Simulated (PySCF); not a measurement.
What PBE and CCSD(T) cost for SbH2OCl3

SbH2OCl3 has 7 atoms, and is taken here as neutral and with spin multiplicity 1. A run at the CCSD(T)/def2-SVP level (104 basis functions) needed 60 s in PySCF, on 2 threads of an Intel Xeon Platinum 8488C (Sapphire Rapids).

Neighbour distances: Sb–Cl 2.33 to 2.48 Å, Sb–O 2.24 Å, O–H 0.97 Å. Single points, computed with PySCF 2.14.0. Settings: density fitting; core potential. Each run used 2 threads of an Intel Xeon Platinum 8488C (Sapphire Rapids).

Method     Basis                       Energy (hartree)  Correlation energy (hartree)  HOMO–LUMO gap (eV)  Dipole (D)  Wall time  Notes
PBE-D4     def2-TZVPP (235 functions)  −1696.85085       –                             3.62                1.81        19 s
SVWN5      def2-TZVPP (235 functions)  −1692.15269       –                             3.54                1.80        14 s
r²SCAN-D4  def2-TZVPP (235 functions)  −1697.45485       –                             4.00                1.90        29 s
B3LYP-D4   def2-TZVPP (235 functions)  −1697.62244       –                             5.00                1.77        14 s
PBE0-D4    def2-TZVPP (235 functions)  −1696.96193       –                             5.41                1.83        14 s
ωB97M-V    def2-TZVPP (235 functions)  −1697.35191       –                             9.23                1.81        67 s
PBE-QIDH   def2-TZVPP (235 functions)  −1696.49005       –                             –                   –           15 s       20 frozen orbitals
MP2        def2-TZVPP (235 functions)  −1695.14110       −1.17677                      –                   –           5.4 s      20 frozen orbitals
CCSD(T)    def2-SVP (104 functions)    −1694.15361       −0.77669                      –                   –           60 s       20 frozen orbitals

On like hardware and at like settings, ωB97M-V/def2-TZVPP took about 3.6 times as long as PBE-D4/def2-TZVPP, PBE-QIDH/def2-TZVPP about 0.79 times and MP2/def2-TZVPP about 0.29 times. A ratio under one can come from fewer iterations or a quieter host. No ratio to PBE-D4/def2-TZVPP is drawn for CCSD(T)/def2-SVP, since the runs differ in settings.

The CCSD(T)/def2-SVP run was launched with:
    python input.py

Times are wall-clock times, each measured once on a host shared with other jobs, which makes it rough. Results belong to these settings; their convergence is not shown here.
